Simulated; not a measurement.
What HF and r²SCAN cost for SnPNH3

SnPNH3 (SMILES N.[P][Sn]) has 6 atoms, and is taken here as neutral and with spin multiplicity 2. A run at the r²SCAN-D4/def2-SVP level (73 basis functions) needed 5.7 s, on 1 thread of an Arm Neoverse V2.

Neighbour distances: Sn–P 2.34 Å, N–H 1.01 Å. No bond of normal length joins NH3 and SnP, which come within 2.70 Å. Single points, computed with an electronic-structure code. Settings: unrestricted. Hardware for each run: 1 thread of an Arm Neoverse V2.

Method     Basis                    Energy (hartree)  Wall time  Notes
r²SCAN-D4  def2-SVP (73 functions)  −612.05733        5.7 s      no search from other starts; core potential
HF         STO-3G (44 functions)    −6355.61051       5.1 s

No cost ratio is given, since the runs differ in settings. ⟨S²⟩ of the unrestricted determinant reaches 1.52, against 0.75 for a pure spin state.

The r²SCAN-D4/def2-SVP run was launched with:
    dft run input.yaml --threads 1 --pin off --max-ram 2610MiB --events-out events.jsonl --progress --plain --runs-dir runs

Times are wall-clock times, each measured once on a host shared with other jobs, which makes it rough. The times of the program are those of a development build of December 2026. Unless noted, its times include a search for a lower state from other starts. Results belong to these settings; their convergence is not shown here.
